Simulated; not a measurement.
# The cost of calculations on AlSi2H6F

AlSi2H6F (SMILES F[Si+]([AlH3-])[SiH3]) has 10 atoms, and is taken here as neutral and with spin multiplicity 1. A run at the r²SCAN-D4/def2-SVP level (98 basis functions) needed 1.4 s, on 2 threads of an Arm Neoverse V2. Every run below took under ten seconds.

Neighbour distances include: Si–Si 2.36 Å, Al–Si 2.50 Å, Si–F 1.63 Å, Si–H 1.47 Å. Single points, run with an electronic-structure code. Each run used 2 threads of an Arm Neoverse V2.

| Method | Basis | Energy (hartree) | Wall time | Notes |
| --- | --- | --- | --- | --- |
| r²SCAN-D4 | def2-SVP (98 functions) | −924.36280 | 1.4 s | no search from other starts |
| HF | STO-3G (38 functions) | −911.68652 | 0.12 s |  |

No ratio is drawn from the two times, since the runs differ in settings.

The r²SCAN-D4/def2-SVP run was launched with `dft run input.yaml --threads 2 --pin off --max-ram 4350MiB --events-out events.jsonl --progress --plain --runs-dir runs`.

Times are wall-clock times, each measured once on a shared host, where other jobs can slow it. The program was a development build of December 2026, and later builds may differ in speed. Unless noted, its times include a search for a lower state from other starts. The results hold for the settings shown, and need not be converged.
